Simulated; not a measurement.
# Timings for C4H7AlO3: BLYP, CCSD(T) and more

C4H7AlO3 (SMILES [CH3][Al-]1([OH])[O]C=CC=[O+]1) has 15 atoms, and is taken here as neutral and with spin multiplicity 1. A run at the CCSD(T)/def2-TZVPP level (357 basis functions) needed 23 s, on one NVIDIA H100 GPU and 2 threads of an AMD EPYC 7R13 (Zen 3). Every run below took under a minute.

Neighbour distances include: Al–O 1.71 to 1.84 Å, Al–C 1.94 Å, C–O 1.26 Å, C–C 1.39 Å. Single points, run with an electronic-structure code. Hardware for each run: one NVIDIA H100 GPU and 2 threads of an AMD EPYC 7R13 (Zen 3).

| Method | Basis | Energy (hartree) | Correlation energy (hartree) | HOMO–LUMO gap (eV) | Dipole (D) | Wall time | Notes |
| --- | --- | --- | --- | --- | --- | --- | --- |
| BLYP-D4 | def2-TZVPP (357 functions) | −624.99234 | – | 3.05 | – | 10 s |  |
| revPBE-D4 | def2-TZVPP (357 functions) | −624.92275 | – | 3.09 | – | 10 s |  |
| B97M-V | def2-TZVPP (357 functions) | −624.94448 | – | 3.59 | – | 15 s |  |
| r²SCAN-D4 | def2-TZVPP (357 functions) | −624.84163 | – | 3.43 | 2.82 | 16 s | also forces |
| BHLYP-D4 | def2-TZVPP (357 functions) | −624.87355 | – | 7.36 | – | 12 s |  |
| HSE06-D4 | def2-TZVPP (357 functions) | −624.49981 | – | 4.44 | – | 13 s |  |
| PBE0-D4 | def2-TZVPP (357 functions) | −624.52555 | – | 5.23 | – | 13 s |  |
| PBE-QIDH | def2-TZVPP (357 functions) | −624.37130 | – | – | – | 11 s | 12 frozen orbitals |
| MP2 | def2-QZVPP (679 functions) | −623.93173 | −1.52533 | – | – | 15 s | 12 frozen orbitals |
| RPA@PBE | def2-TZVPP (357 functions) | −624.53278 | −2.24644 | – | – | 22 s | 12 frozen orbitals |
| CCSD(T) | def2-TZVPP (357 functions) | −623.89711 | −1.51596 | – | – | 23 s | 12 frozen orbitals |

No ratio to BLYP-D4/def2-TZVPP is drawn for the higher levels, because of different settings or a GPU on a shared host. A busy host probably lengthened several of these runs.

The CCSD(T)/def2-TZVPP run was launched with `dft run in.yaml --threads 2 --pin off --events-out ev --progress --plain --max-ram 32768MiB --backend cuda --devices 0, --max-vram 18GiB`.

Each time is the wall time of a single run on a shared host, where other jobs can slow it. Other jobs may have used the GPU too. The times of the program are those of a development build of December 2026. Unless noted, its times include a search for a lower state from other starts. The results hold for the settings shown, and need not be converged.
